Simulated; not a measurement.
# Al3BiSb2 at 2 levels of theory: results, times and hardware

The system is a crystal of composition Al3BiSb2. A run at the r²SCAN level (6 atoms, 8×8×8 k mesh) needed 39 s, on 2 threads of an Arm Neoverse V1.

Cell: 6 atoms, space group I-4m2, edges of 9.866 Å, angles of 154.2°, 154.2° and 36.8°, 30.34 Å³ per atom. Single points with forces, stress and bands on a path, computed with an electronic-structure code. Settings: an 8×8×8 k mesh; no spin polarisation. Hardware for each run: 2 threads of an Arm Neoverse V1.

| Method | Basis | Gap (eV) | Pressure (GPa) | Largest force (eV/Å) | Wall time |
| --- | --- | --- | --- | --- | --- |
| PBE | PAW, 420 eV | 0.80 | 1.2 | 0.026 | 22 s |
| r²SCAN | PAW, 500 eV | 1.31 | 0.0 | 0.000 | 39 s |

No ratio is drawn from the two times, since the runs differ in settings.

The r²SCAN run was launched with `dft run input.yaml --threads 2 --pin off --max-ram 3686MiB --backend cpu --events-out ev --progress --plain --runs-dir out`.

Times are wall-clock times, each measured once on a host shared with other jobs, which makes it rough. The times of the program are those of a development build of December 2026. Gaps are read on the k mesh, which can miss the band edges. Results belong to these settings; their convergence is not shown here.
